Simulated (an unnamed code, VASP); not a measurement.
# How long does r²SCAN take for BeAu?

The system is a crystal of composition BeAu. A relaxation of cell and atoms at the r²SCAN level (2 atoms, 6×6×6 k mesh) finished in 13 s in the unnamed code, on 1 thread of an Arm Neoverse N1.

Starting cell: 2 atoms, space group Pm-3m, edges of 2.964 Å, angles of 90°, 13.03 Å³ per atom. Relaxation of cell and atoms, run with the unnamed code. Settings: plane waves to 500 eV with PAW; a 6×6×6 k mesh; no spin polarisation. r²SCAN took 13 s on 1 thread of an Arm Neoverse N1. Result: relaxed volume 12.77 Å³/atom, no gap.

Starting cell: 2 atoms, space group Pm-3m, edges of 3.095 Å, angles of 90°, 14.82 Å³ per atom. Relaxation of cell and atoms, computed with VASP 6.6.1. Settings: plane waves to 600 eV with PAW (Au, Be); a 6×6×6 k mesh; no spin polarisation; PBE. Result: relaxed volume 12.97 Å³/atom, no gap.

The r²SCAN run was launched with `dft run input.yaml --threads 1 --pin off --max-ram 2560MiB --backend cpu --events-out ev --progress --plain --runs-dir out`.

Each time is the wall time of a single run on a host shared with other jobs, which makes it rough. The times of the unnamed code are those of a development build of December 2026. The results hold for the settings shown, and need not be converged.
